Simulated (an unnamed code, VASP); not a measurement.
# SrZrBr6 at 2 levels of theory: results, times and hardware

The system is a crystal of composition SrZrBr6. A relaxation of cell and atoms at the r²SCAN+rVV10 level (8 atoms, 4×4×4 k mesh) took 2.6 h in VASP, with 1 MPI rank on an Intel Xeon (Emerald Rapids).

Starting cell: 8 atoms, space group R-3m, edges of 6.424 Å, angles of 100.5°, 31.23 Å³ per atom. Relaxation of cell and atoms, run with VASP 6.6.1. Settings: plane waves to 550 eV with PAW (Br, Sr_sv, Zr_sv); a 4×4×4 k mesh; no spin polarisation. r²SCAN+rVV10 took 2.6 h with 1 MPI rank on an Intel Xeon (Emerald Rapids). Result: relaxed volume 31.67 Å³/atom, gap 2.37 eV.

The time of r²SCAN+rVV10 includes a first relaxation with PBE, which took 69 min.

Starting cell: 8 atoms, space group P1, edges of 6.433, 6.463 and 6.312 Å, angles of 100.9°, 100.4° and 100.7°, 30.86 Å³ per atom. Relaxation of cell and atoms, computed with the unnamed code. Settings: plane waves to 420 eV with PAW; a 4×4×4 k mesh; no spin polarisation; PBEsol. Result: relaxed volume 33.91 Å³/atom, gap 2.63 eV.

Each step of the r²SCAN+rVV10 run was launched with `mpirun -np 1 vasp_std > vasp.out`.

Each time is the wall time of a single run on a shared host, where other jobs can slow it. The unnamed code was a development build of December 2026. Gaps are read on the k mesh, which can miss the band edges. The results hold for the settings shown, and need not be converged.
